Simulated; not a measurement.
# C12H8N6S2 at 3 levels of theory: results, times and hardware

C12H8N6S2 has 28 atoms, and is taken here with a charge of −1 and with spin multiplicity 2. A run at the PBE0-D4/def2-TZVP level (680 basis functions) needed 20 s, on one NVIDIA H100 GPU and 2 threads of an AMD EPYC 7R13 (Zen 3). Every run below took under a minute.

Neighbour distances include: C–S 1.76 to 1.77 Å, C–N 1.33 to 1.35 Å, C–C 1.41 to 1.47 Å, S–H 1.36 Å. Single points, run with an electronic-structure code. Settings: def2-TZVP (680 functions); unrestricted; no search from other starts; density fitting. Hardware for each run: one NVIDIA H100 GPU and 2 threads of an AMD EPYC 7R13 (Zen 3).

| Method | Energy (hartree) | Wall time | Notes |
| --- | --- | --- | --- |
| PBE-D4 | −1586.13106 | 20 s | started from an earlier run |
| HF | −1581.14181 | 20 s | started from an earlier run |
| PBE0-D4 | −1586.19621 | 20 s |  |

No ratio to PBE-D4 is drawn for PBE0-D4, since the runs differ in settings. The highest filled level lies above zero in at least one run, where the extra charge is then held only by the finite basis. ⟨S²⟩ of the unrestricted determinant reaches 1.80, against 0.75 for a pure spin state. A busy host probably lengthened the runs of PBE-D4, HF and PBE0-D4.

The PBE0-D4 run was launched with `dft run in.yaml --threads 2 --pin off --events-out ev --progress --plain --max-ram 32768MiB --backend cuda --devices 0, --max-vram 18GiB`.

Each time is the wall time of a single run on a shared host, where other jobs can slow it. Other jobs may have used the GPU too. The times of the program are those of a development build of December 2026. Results belong to these settings; their convergence is not shown here.
